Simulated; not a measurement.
# What PBE and CCSD(T) cost for NaBSiH4O

NaBSiH4O has 8 atoms, and is taken here as neutral and with spin multiplicity 1. A run at the CCSD(T)/def2-TZVPP level (192 basis functions) took 22 s, on 2 threads of an AMD EPYC 9B45 (Zen 5). Every run below took under a minute.

Neighbour distances include: Na–Si 2.76 Å, Si–O 1.73 Å, Na–O 2.28 Å, B–Si 1.85 Å. Single points, computed with an electronic-structure code. Settings: def2-TZVPP (192 functions). Each run used 2 threads of an AMD EPYC 9B45 (Zen 5).
- PBE-D4: 0.95 s; energy −553.94689 hartree
- r²SCAN-D4: 1.6 s; energy −554.22400 hartree
- B3LYP-D4: 1.3 s; energy −554.38450 hartree
- PBE0-D4: 1.2 s; energy −553.99387 hartree, HOMO–LUMO gap 3.07 eV
- ωB97M-V: 4.3 s; energy −554.25134 hartree
- CCSD(T) (8 frozen orbitals): 22 s; energy −553.43598 hartree, correlation energy −0.72200 hartree

At the same numerical settings on the same kind of machine, ωB97M-V took about 2.7 times as long as r²SCAN-D4, and CCSD(T) about 14 times.

The CCSD(T) run was launched with `dft run in.yaml --threads 2 --pin off --events-out ev --progress --plain --max-ram 4352MiB`.

Times are wall-clock times, each measured once on a shared host, where other jobs can slow it. The program was a development build of December 2026, and later builds may differ in speed. Unless noted, its times include a search for a lower state from other starts. Results belong to these settings; their convergence is not shown here.
